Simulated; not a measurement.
# C2H6Cl2FO2Ta at 7 levels of theory: results, times and hardware

C2H6Cl2FO2Ta has 14 atoms, and is taken here with a charge of +1 and with spin multiplicity 2. A run at the MP2/def2-QZVPP level (686 basis functions) needed 31 s, on one NVIDIA H100 GPU and 2 threads of an AMD EPYC 7R13 (Zen 3).

Neighbour distances include: Ta–Cl 2.32 Å, Ta–F 1.90 Å, Ta–O 1.86 Å, Ta–C 3.04 Å. Single points, run with an electronic-structure code. Settings: unrestricted; core potential. Each run used one NVIDIA H100 GPU and 2 threads of an AMD EPYC 7R13 (Zen 3).

| Method | Basis | Energy (hartree) | Correlation energy (hartree) | Wall time | Notes |
| --- | --- | --- | --- | --- | --- |
| PBE-D4 | def2-TZVPP (379 functions) | −1306.96620 | – | 18 s |  |
| r²SCAN-D4 | def2-TZVPP (379 functions) | −1307.46757 | – | 25 s |  |
| B3LYP-D4 | def2-TZVPP (379 functions) | −1307.70886 | – | 13 s |  |
| PBE0-D4 | def2-TZVPP (379 functions) | −1306.97209 | – | 11 s |  |
| ωB97M-V | def2-TZVPP (379 functions) | −1307.37263 | – | 18 s |  |
| B2PLYP | def2-TZVPP (379 functions) | −1307.03741 | – | 17 s | 15 frozen orbitals |
| MP2 | def2-TZVPP (379 functions) | −1305.69658 | −1.81242 | 15 s | 15 frozen orbitals |
| MP2 | def2-QZVPP (686 functions) | −1305.90698 | −1.98074 | 31 s | 15 frozen orbitals |

No ratio to PBE-D4/def2-TZVPP is drawn for the higher levels, because of different settings or searches for a lower state.

The MP2/def2-QZVPP run was launched with `dft run in.yaml --threads 2 --pin off --events-out ev --progress --plain --max-ram 22528MiB --backend cuda --devices 0, --max-vram 18GiB`.

Times are wall-clock times, each measured once on a host shared with other jobs, which makes it rough. Other jobs may have used the GPU too. The program was a development build of December 2026, and later builds may differ in speed. Unless noted, its times include a search for a lower state from other starts. Results belong to these settings; their convergence is not shown here.
